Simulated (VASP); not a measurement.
LuTl2O4Cl at 2 levels of theory: results, times and hardware

The system is a crystal of composition LuTl2O4Cl. A run at the r²SCAN level (8 atoms, 9×9×4 k mesh) needed 26 min in VASP, with 1 MPI rank on an AMD EPYC (Zen 3).

Cell: 8 atoms, space group P4/mmm, edges of 3.815, 3.815 and 8.838 Å, angles of 90°, 16.08 Å³ per atom. Single point with forces and stress, computed with VASP 6.6.1. Settings: plane waves to 600 eV with PAW (Cl, Lu, O, Tl_d); an 8×8×3 shifted k mesh; no spin polarisation. PBE took 3.1 min with 1 MPI rank on an Intel Xeon Platinum 8259CL (Cascade Lake). Result: no gap, pressure 3.8 GPa, largest force 0.295 eV/Å.

Another cell: 8 atoms, space group P4/mmm, edges of 3.835, 3.835 and 8.884 Å, angles of 90°, 16.33 Å³ per atom. Single point with forces and stress, computed with VASP 6.6.1. Settings: plane waves to 520 eV with PAW (Cl, Lu, O, Tl_d); a 9×9×4 k mesh; no spin polarisation. r²SCAN took 26 min with 1 MPI rank on an AMD EPYC (Zen 3). Result: no gap, pressure −1.7 GPa, largest force 1.001 eV/Å.

The forces show that the atoms are well away from equilibrium. The time of r²SCAN includes a first step with PBE, which took 7.5 min.

Each step of the r²SCAN run was launched with:
    mpirun -np 1 vasp_std > vasp.out

Times are wall-clock times, each measured once on a host shared with other jobs, which makes it rough. The results hold for the settings shown, and need not be converged.
